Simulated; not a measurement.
# C2H4F at 2 levels of theory: results, times and hardware

C2H4F (SMILES [CH2+][F+][CH2-]) has 7 atoms, and is taken here with a charge of +1 and with spin multiplicity 1. A run at the r²SCAN-D4/def2-SVP level (62 basis functions) needed 1.4 s, on 1 thread of an Arm Neoverse V1. Every run below took under ten seconds.

Neighbour distances: C–F 1.34 Å, C–H 1.08 Å. Single points, run with an electronic-structure code. Each one ran with 1 thread of an Arm Neoverse V1.

| Method | Basis | Energy (hartree) | Wall time | Notes |
| --- | --- | --- | --- | --- |
| r²SCAN-D4 | def2-SVP (62 functions) | −177.63827 | 1.4 s | no search from other starts |
| HF | STO-3G (19 functions) | −174.60188 | 0.08 s |  |

No cost ratio is given, since the runs differ in settings.

The r²SCAN-D4/def2-SVP run was launched with `dft run input.yaml --threads 1 --pin off --max-ram 2610MiB --events-out events.jsonl --progress --plain --runs-dir runs`.

Each time is the wall time of a single run on a shared host, where other jobs can slow it. The program was a development build of December 2026, and later builds may differ in speed. Unless noted, its times include a search for a lower state from other starts. The results hold for the settings shown, and need not be converged.
